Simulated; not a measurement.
The cost of calculations on C3H6FGa

C3H6FGa (SMILES C[C]([GaH2])=CF) has 11 atoms, and is taken here as neutral and with spin multiplicity 1. A run at the CCSD(T)/def2-TZVPP level (256 basis functions) needed 51 s, on 4 threads of an Intel Xeon 6975P-C (Granite Rapids). Every run below took under a minute.

Neighbour distances include: Ga–C 1.98 Å, C–F 1.36 Å, C–C 1.32 to 1.50 Å, Ga–H 1.57 Å. Single points, run with an electronic-structure code. Hardware for each run: 4 threads of an Intel Xeon 6975P-C (Granite Rapids).

Method      Basis                       Energy (hartree)  Correlation energy (hartree)  HOMO–LUMO gap (eV)  Dipole (D)  Wall time  Notes
LDA         def2-TZVPP (256 functions)  −2137.89104       –                             3.51                –           1.3 s
revPBE-D4   def2-TZVPP (256 functions)  −2142.48283       –                             3.77                –           2.0 s
B97M-V      def2-TZVPP (256 functions)  −2142.26866       –                             4.02                –           6.0 s
r²SCAN-D4   def2-TZVPP (256 functions)  −2142.54324       –                             4.18                1.86        4.0 s      also forces
HSE06-D4    def2-TZVPP (256 functions)  −2142.16574       –                             4.95                –           1.9 s
PBE0-D4     def2-TZVPP (256 functions)  −2142.17803       –                             5.72                –           2.7 s
r²SCANh-D4  def2-TZVPP (256 functions)  −2142.52171       –                             4.93                –           3.0 s
PBE-QIDH    def2-TZVPP (256 functions)  −2141.80302       –                             –                   –           3.6 s      13 frozen orbitals
MP2         def2-QZVPP (497 functions)  −2141.15152       −1.27592                      –                   –           14 s       13 frozen orbitals
RPA@PBE     def2-TZVPP (256 functions)  −2141.31022       −1.55863                      –                   –           3.8 s      13 frozen orbitals
CCSD(T)     def2-TZVPP (256 functions)  −2140.86821       −1.04267                      –                   –           51 s       13 frozen orbitals

On like hardware and at like settings, PBE-QIDH/def2-TZVPP took about 2.8 times as long as LDA/def2-TZVPP, RPA@PBE/def2-TZVPP about 2.9 times and CCSD(T)/def2-TZVPP about 39 times. No ratio to LDA/def2-TZVPP is drawn for r²SCAN-D4/def2-TZVPP or MP2/def2-QZVPP, since the runs differ in settings.

The CCSD(T)/def2-TZVPP run was launched with:
    dft run in.yaml --threads 4 --pin off --events-out ev --progress --plain --max-ram 10444MiB

Each time is the wall time of a single run on a shared host, where other jobs can slow it. The times of the program are those of a development build of December 2026. Unless noted, its times include a search for a lower state from other starts. The results hold for the settings shown, and need not be converged.
